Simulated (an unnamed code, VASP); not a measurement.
# W2CN4: results and run times by method

The system is a crystal of composition W2CN4. A run at the r²SCAN level (7 atoms, 12×12×4 k mesh) took 32 s in the unnamed code, on 1 thread of an AMD EPYC 7R43 (Zen 3).

Starting cell: 7 atoms, space group P-6m2, edges of 2.950, 2.950 and 11.300 Å, angles of 90°, 90° and 120°, 12.17 Å³ per atom. Relaxation of cell and atoms, computed with VASP 6.6.1. Settings: plane waves to 600 eV with PAW (C, N, W_sv); a 5×5×1 k mesh; no spin polarisation; PBE. Result: relaxed volume 12.65 Å³/atom, gap 0.07 eV.

Another cell: 7 atoms, space group P-6m2, edges of 2.958, 2.958 and 10.962 Å, angles of 90°, 90° and 120°, 11.87 Å³ per atom. Single point with forces and stress, computed with the unnamed code. Settings: plane waves to 500 eV with PAW; a 12×12×4 k mesh; no spin polarisation. r²SCAN took 32 s on 1 thread of an AMD EPYC 7R43 (Zen 3). Result: no gap, pressure −4.6 GPa, largest force 0.520 eV/Å.

The forces show that the atoms are well away from equilibrium.

The r²SCAN run was launched with `dft run input.yaml --threads 1 --pin off --max-ram 2560MiB --backend cpu --events-out ev --progress --plain --runs-dir out`.

Each time is the wall time of a single run on a shared host, where other jobs can slow it. The unnamed code was a development build of December 2026, and later builds may differ in speed. Gaps are read on the k mesh, which can miss the band edges. The results hold for the settings shown, and need not be converged.
